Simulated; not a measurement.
# How long does r²SCAN take for C4H4FNS2?

C4H4FNS2 (SMILES CSc1nscc1F) has 12 atoms, and is taken here as neutral and with spin multiplicity 1. A run at the r²SCAN-D4/def2-SVP level (140 basis functions) finished in 0.66 s, on 4 threads of an AMD EPYC 9R45 (Zen 5).

Neighbour distances include: N–S 1.64 Å, C–S 1.71 to 1.81 Å, C–F 1.34 Å, C–N 1.31 Å. Single points, run with an electronic-structure code. Hardware for each run: 4 threads of an AMD EPYC 9R45 (Zen 5).
- r²SCAN-D4 (def2-SVP, 140 functions; no search from other starts): 0.66 s; energy −1105.09078 hartree
- HF (STO-3G, 52 functions): 0.12 s; energy −1090.06011 hartree

No ratio is drawn from the two times, since the runs differ in settings.

The r²SCAN-D4/def2-SVP run was launched with `dft run input.yaml --threads 4 --pin off --max-ram 7830MiB --events-out events.jsonl --progress --plain --runs-dir runs`.

Each time is the wall time of a single run on a shared host, where other jobs can slow it. The program was a development build of December 2026, and later builds may differ in speed. Unless noted, its times include a search for a lower state from other starts. Results belong to these settings; their convergence is not shown here.
